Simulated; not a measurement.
# What PBE and PBE0 cost for C56H30

C56H30 (SMILES C#Cc1ccc(C#Cc2ccc(C#Cc3ccc(C#Cc4ccc(C#Cc5ccc(C#Cc6ccc(C#Cc7ccccc7)cc6)cc5)cc4)cc3)cc2)cc1) has 86 atoms, and is taken here as neutral and with spin multiplicity 3, which need not be its ground state. A run at the PBE0-D4/def2-SVP level (934 basis functions) took 37 s, on one NVIDIA H100 GPU and 4 threads of an AMD EPYC 7R13 (Zen 3). Every run below took under a minute.

Neighbour distances: C–C 1.23 to 1.43 Å, C–H 1.08 to 1.10 Å. Single points, computed with an electronic-structure code. Settings: def2-SVP (934 functions); unrestricted; no search from other starts; density fitting. Hardware for each run: one NVIDIA H100 GPU and 4 threads of an AMD EPYC 7R13 (Zen 3).

| Method | Energy (hartree) | Wall time | Notes |
| --- | --- | --- | --- |
| PBE-D4 | −2147.48709 | 11 s | started from an earlier run |
| PBE0-D4 | −2147.59885 | 37 s |  |

No ratio is drawn from the two times, since the runs differ in settings.

The PBE0-D4 run was launched with `dft run in.yaml --threads 4 --pin off --events-out ev --progress --plain --max-ram 46080MiB --backend cuda --devices 0, --max-vram 37GiB`.

Times are wall-clock times, each measured once on a host shared with other jobs, which makes it rough. Other jobs may have used the GPU too. The times of the program are those of a development build of December 2026. The results hold for the settings shown, and need not be converged.
